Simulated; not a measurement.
# How long does CCSD(T) take for BSi2H6F?

BSi2H6F (SMILES F[SiH2]B[SiH3]) has 10 atoms, and is taken here as neutral and with spin multiplicity 1. A run at the CCSD(T)/def2-TZVPP level (230 basis functions) took 2.0 min, on 2 threads of an Arm Neoverse V2. Every run below took under five minutes.

Neighbour distances: Si–F 1.61 Å, B–Si 2.00 Å, Si–H 1.49 to 1.50 Å, B–H 1.20 Å. Single points, computed with an electronic-structure code. Hardware for each run: 2 threads of an Arm Neoverse V2.

| Method | Basis | Energy (hartree) | Correlation energy (hartree) | HOMO–LUMO gap (eV) | Dipole (D) | Wall time | Notes |
| --- | --- | --- | --- | --- | --- | --- | --- |
| BLYP-D4 | def2-TZVPP (230 functions) | −707.34288 | – | 3.00 | – | 2.8 s |  |
| revPBE-D4 | def2-TZVPP (230 functions) | −707.21787 | – | 2.97 | – | 2.9 s |  |
| B97M-V | def2-TZVPP (230 functions) | −707.19493 | – | 3.42 | – | 14 s |  |
| r²SCAN-D4 | def2-TZVPP (230 functions) | −707.25079 | – | 3.43 | 1.42 | 6.5 s | also forces |
| HSE06-D4 | def2-TZVPP (230 functions) | −706.96755 | – | 4.27 | – | 4.3 s |  |
| LC-ωPBE | def2-TZVPP (230 functions) | −707.10847 | – | 10.03 | – | 3.7 s |  |
| PBE0-D4 | def2-TZVPP (230 functions) | −706.98786 | – | 5.05 | – | 4.1 s |  |
| PBE-QIDH | def2-TZVPP (230 functions) | −706.79630 | – | – | – | 8.5 s | 12 frozen orbitals |
| MP2 | def2-QZVPP (434 functions) | −706.24578 | −0.64418 | – | – | 28 s | 12 frozen orbitals |
| RPA@PBE | def2-TZVPP (230 functions) | −706.58734 | −1.06954 | – | – | 7.5 s | 12 frozen orbitals |
| CCSD(T) | def2-TZVPP (230 functions) | −706.24854 | −0.67114 | – | – | 2.0 min | 12 frozen orbitals |

On like hardware and at like settings, PBE-QIDH/def2-TZVPP took about 3.0 times as long as BLYP-D4/def2-TZVPP, RPA@PBE/def2-TZVPP about 2.7 times and CCSD(T)/def2-TZVPP about 42 times. No ratio to BLYP-D4/def2-TZVPP is drawn for r²SCAN-D4/def2-TZVPP or MP2/def2-QZVPP, since the runs differ in settings.

The CCSD(T)/def2-TZVPP run was launched with `dft run in.yaml --threads 2 --pin off --events-out ev --progress --plain --max-ram 4352MiB`.

Each time is the wall time of a single run on a host shared with other jobs, which makes it rough. The times of the program are those of a development build of December 2026. Unless noted, its times include a search for a lower state from other starts. Results belong to these settings; their convergence is not shown here.
